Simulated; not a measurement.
# How long does HSE06 take for Ge62As?

The system is a supercell of composition Ge62As with a charge of −1 per cell. A run at the HSE06 level (63 atoms, 1×1×1 shifted k mesh) needed 1.8 min, on one NVIDIA H100 GPU and 2 threads of an AMD EPYC 7R13 (Zen 3). Every run below took under five minutes.

Cell: 63 atoms, edges of 11.351 Å, angles of 90°, 23.22 Å³ per atom. Single points with forces, populations and analysis of states, computed with an electronic-structure code. Settings: a 1×1×1 shifted k mesh; no spin polarisation; symmetry off. Hardware for each run: one NVIDIA H100 GPU and 2 threads of an AMD EPYC 7R13 (Zen 3).
- LDA (plane waves to 420 eV with PAW): 6.6 s; gap 0.10 eV, largest force 0.122 eV/Å
- PBE (plane waves to 420 eV with PAW): 6.7 s; gap 0.11 eV, largest force 0.088 eV/Å
- r²SCAN (plane waves to 500 eV with PAW): 13 s; gap 0.14 eV, largest force 0.330 eV/Å
- HSE06 (plane waves to 420 eV with PAW): 1.8 min; largest force 0.395 eV/Å

No ratio to PBE is drawn for r²SCAN or HSE06, because of different settings or a GPU on a shared host. At one k point in this cell, the results of HSE06 may be off.

The HSE06 run was launched with `dft run in.yaml --threads 2 --pin off --max-ram 20900MiB --runs-dir r --events-out ev --progress --plain --backend cuda --devices 0, --max-vram 18GiB`.

Times are wall-clock times, each measured once on a shared host, where other jobs can slow it. Other jobs may have used the GPU too. The program was a development build of December 2026, and later builds may differ in speed. Gaps lie between the cell's highest filled and lowest empty level on the k mesh. Results belong to these settings; their convergence is not shown here.
